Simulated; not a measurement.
CH6S2Sn: results and run times by method

CH6S2Sn (SMILES CS[S][SnH3]) has 10 atoms, and is taken here as neutral and with spin multiplicity 1. A run at the CCSD(T)/def2-TZVPP level (249 basis functions) took 2.1 min, on 4 threads of an Intel Xeon Platinum 8259CL (Cascade Lake).

Neighbour distances include: Sn–S 2.42 Å, S–S 2.06 Å, C–S 1.80 Å, Sn–H 1.70 to 1.71 Å. Single points, run with an electronic-structure code. Settings: core potential. Each run used 4 threads of an Intel Xeon Platinum 8259CL (Cascade Lake).

Method     Basis                       Energy (hartree)  Correlation energy (hartree)  HOMO–LUMO gap (eV)  Dipole (D)  Wall time  Notes
BLYP-D4    def2-TZVPP (249 functions)  −1052.37525       –                             3.69                –           2.4 s
revPBE-D4  def2-TZVPP (249 functions)  −1052.36164       –                             3.77                –           2.2 s
B97M-V     def2-TZVPP (249 functions)  −1052.25201       –                             4.30                –           8.0 s
r²SCAN-D4  def2-TZVPP (249 functions)  −1052.44914       –                             4.17                1.90        4.8 s      also forces
HSE06-D4   def2-TZVPP (249 functions)  −1052.11220       –                             5.00                –           4.1 s
LC-ωPBE    def2-TZVPP (249 functions)  −1052.23004       –                             10.41               –           3.0 s
PBE0-D4    def2-TZVPP (249 functions)  −1052.13191       –                             5.77                –           3.8 s
B2PLYP     def2-TZVPP (249 functions)  −1051.93699       –                             –                   –           6.5 s      15 frozen orbitals
MP2        def2-QZVPP (459 functions)  −1050.96434       −1.12102                      –                   –           22 s       15 frozen orbitals
RPA@PBE    def2-TZVPP (249 functions)  −1051.15772       −1.40420                      –                   –           5.5 s      15 frozen orbitals
CCSD(T)    def2-TZVPP (249 functions)  −1050.76576       −0.94905                      –                   –           2.1 min    15 frozen orbitals

At the same numerical settings on the same kind of machine, B2PLYP/def2-TZVPP took about 2.8 times as long as BLYP-D4/def2-TZVPP, RPA@PBE/def2-TZVPP about 2.3 times and CCSD(T)/def2-TZVPP about 53 times. No ratio to BLYP-D4/def2-TZVPP is drawn for r²SCAN-D4/def2-TZVPP or MP2/def2-QZVPP, since the runs differ in settings.

Each time is the wall time of a single run on a host shared with other jobs, which makes it rough. The times of the program are those of a development build of December 2026. Unless noted, its times include a search for a lower state from other starts. The results hold for the settings shown, and need not be converged.
